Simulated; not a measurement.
# Timings for SiSbF: r²SCAN and PBE0

SiSbF (SMILES F[Si]#[Sb]) has 3 atoms, and is taken here as neutral and with spin multiplicity 3, which need not be its ground state. A run at the PBE0/def2-TZVPD level (139 basis functions) took 5.4 s, on 2 threads of an Intel Xeon 6975P-C (Granite Rapids).

Neighbour distances: Si–Sb 2.25 Å, Si–F 1.59 Å. Single point, run with an electronic-structure code. Settings: def2-TZVPD (139 functions); unrestricted; core potential. PBE0 took 5.4 s on 2 threads of an Intel Xeon 6975P-C (Granite Rapids). Result: energy −629.37874 hartree.

Another geometry was used too. Neighbour distances: Si–Sb 2.31 Å, Si–F 1.62 Å. Single point, run with an electronic-structure code. Settings: def2-SVP (58 functions); unrestricted; no search from other starts; core potential. r²SCAN-D4 took 1.0 s on 2 threads of an Intel Xeon 6975P-C (Granite Rapids). Result: energy −629.37818 hartree.

The PBE0/def2-TZVPD run was launched with `dft run input.yaml --threads 2 --pin off --max-ram 4350MiB --events-out events.jsonl --progress --plain --runs-dir runs`.

Each time is the wall time of a single run on a host shared with other jobs, which makes it rough. The times of the program are those of a development build of December 2026. Unless noted, its times include a search for a lower state from other starts. The results hold for the settings shown, and need not be converged.
